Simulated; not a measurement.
# How long does PBE0-DH take for Ge2Te?

Ge2Te has 3 atoms, and is taken here with a charge of +2 and with spin multiplicity 1. A run at the PBE0-DH/def2-mTZVPP level (108 basis functions) took 9.0 s, on 4 threads of an Arm Neoverse N1.

Neighbour distances: Ge–Te 2.58 Å, Ge–Ge 2.74 Å. Single points with forces, run with an electronic-structure code. Settings: core potential. Each run used 4 threads of an Arm Neoverse N1.

| Method | Basis | Energy (hartree) | Wall time | Notes |
| --- | --- | --- | --- | --- |
| PBE0-D3(BJ) | def2-TZVPD (167 functions) | −4420.78801 | 6.0 s |  |
| PBE0-DH | def2-mTZVPP (108 functions) | −4420.45434 | 9.0 s | 22 frozen orbitals |

No ratio is drawn from the two times, since the runs differ in settings.

The PBE0-DH/def2-mTZVPP run was launched with `dft run in.yaml --threads 4 --pin off --events-out ev --progress --plain --max-ram 3916MiB`.

Each time is the wall time of a single run on a host shared with other jobs, which makes it rough. The program was a development build of December 2026, and later builds may differ in speed. Unless noted, its times include a search for a lower state from other starts. Results belong to these settings; their convergence is not shown here.
